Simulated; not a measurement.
# What r²SCAN and CCSD(T) cost for C4H5ClSSi

C4H5ClSSi (SMILES [SiH3]c1cc(Cl)cs1) has 12 atoms, and is taken here as neutral and with spin multiplicity 1. A run at the CCSD(T)/def2-SVP level (135 basis functions) finished in 25 s, on 2 threads of an Intel Xeon Platinum 8259CL (Cascade Lake). Every run below took under a minute.

Neighbour distances include: C–Cl 1.74 Å, C–S 1.73 to 1.74 Å, Si–C 1.87 Å, C–C 1.37 to 1.43 Å. Single points, computed with an electronic-structure code. Each run used 2 threads of an Intel Xeon Platinum 8259CL (Cascade Lake).

| Method | Basis | Energy (hartree) | Correlation energy (hartree) | Wall time | Notes |
| --- | --- | --- | --- | --- | --- |
| MP2 | def2-TZVPP (320 functions) | −1301.53644 | −1.12159 | 18 s | 19 frozen orbitals |
| CCSD(T) | def2-SVP (135 functions) | −1300.82527 | −0.98380 | 25 s | 19 frozen orbitals |

No ratio is drawn from the two times, since the runs differ in settings.

Another geometry was used too. Neighbour distances include: C–Cl 1.72 Å, C–S 1.71 to 1.74 Å, Si–C 1.88 Å, C–C 1.36 to 1.41 Å. Single point, computed with an electronic-structure code. Settings: def2-SVP (135 functions); no search from other starts. r²SCAN-D4 took 3.0 s on 2 threads of an Intel Xeon Platinum 8259CL (Cascade Lake). Result: energy −1302.65882 hartree, HOMO–LUMO gap 4.41 eV.

The CCSD(T)/def2-SVP run was launched with `dft run input.yaml --threads 2 --pin off --max-ram 5220MiB --events-out events.jsonl --progress --plain --runs-dir runs`.

Each time is the wall time of a single run on a shared host, where other jobs can slow it. The times of the program are those of a development build of December 2026. Unless noted, its times include a search for a lower state from other starts. The results hold for the settings shown, and need not be converged.
